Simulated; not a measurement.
# Timings for TiNH2: PBE, CCSDT(Q) and more

TiNH2 has 4 atoms, and is taken here with a charge of +1 and with spin multiplicity 1. A run at the CCSDT(Q)/def2-SVP level (55 basis functions) needed 60 s, on 1 thread of an Arm Neoverse V2.

Neighbour distances: Ti–N 1.87 Å, N–H 1.01 to 1.02 Å. Single points, run with an electronic-structure code. Each one ran with 1 thread of an Arm Neoverse V2.

| Method | Basis | Energy (hartree) | Correlation energy (hartree) | Wall time | Notes |
| --- | --- | --- | --- | --- | --- |
| PBE | def2-SVP (55 functions) | −904.66758 | – | 50 s | unrestricted |
| revPBE | def2-SVP (55 functions) | −904.84939 | – | 36 s | unrestricted |
| r²SCAN | def2-SVP (55 functions) | −904.89823 | – | 81 s | unrestricted |
| HF | def2-SVP (55 functions) | −903.64565 | – | 9.5 s | unrestricted |
| B3LYP | def2-SVP (55 functions) | −904.97757 | – | 20 s | unrestricted |
| PBE0 | def2-SVP (55 functions) | −904.69671 | – | 15 s | unrestricted |
| ωB97M-V | def2-SVP (55 functions) | −904.88013 | – | 63 s | unrestricted |
| B2PLYP | def2-SVP (55 functions) | −904.65007 | – | 45 s | 10 frozen orbitals; unrestricted |
| MP2 | 6-31G (42 functions) | −903.81464 | −0.14364 | 2.3 s | 10 frozen orbitals |
| RPA@PBE | def2-SVP (55 functions) | −904.00220 | −0.41088 | 45 s | 10 frozen orbitals; unrestricted |
| CCSD(T) | def2-SVP (55 functions) | −903.86090 | −0.25434 | 9.0 s | 10 frozen orbitals |
| CCSDT(Q) | def2-SVP (55 functions) | −903.86611 | −0.25955 | 60 s | 10 frozen orbitals |

At the same numerical settings on the same kind of machine, CCSDT(Q)/def2-SVP took about 6.6 times as long as CCSD(T)/def2-SVP. ⟨S²⟩ of the unrestricted determinant reaches 1.00, against 0.00 for a pure spin state. CCSDT(Q)/def2-SVP lies 5.21 millihartree below CCSD(T)/def2-SVP.

The CCSDT(Q)/def2-SVP run was launched with `dft run in.yaml --threads 1 --pin off --events-out ev --progress --plain --max-ram 2393MiB`.

Each time is the wall time of a single run on a host shared with other jobs, which makes it rough. The program was a development build of December 2026, and later builds may differ in speed. Unless noted, its times include a search for a lower state from other starts. The results hold for the settings shown, and need not be converged.
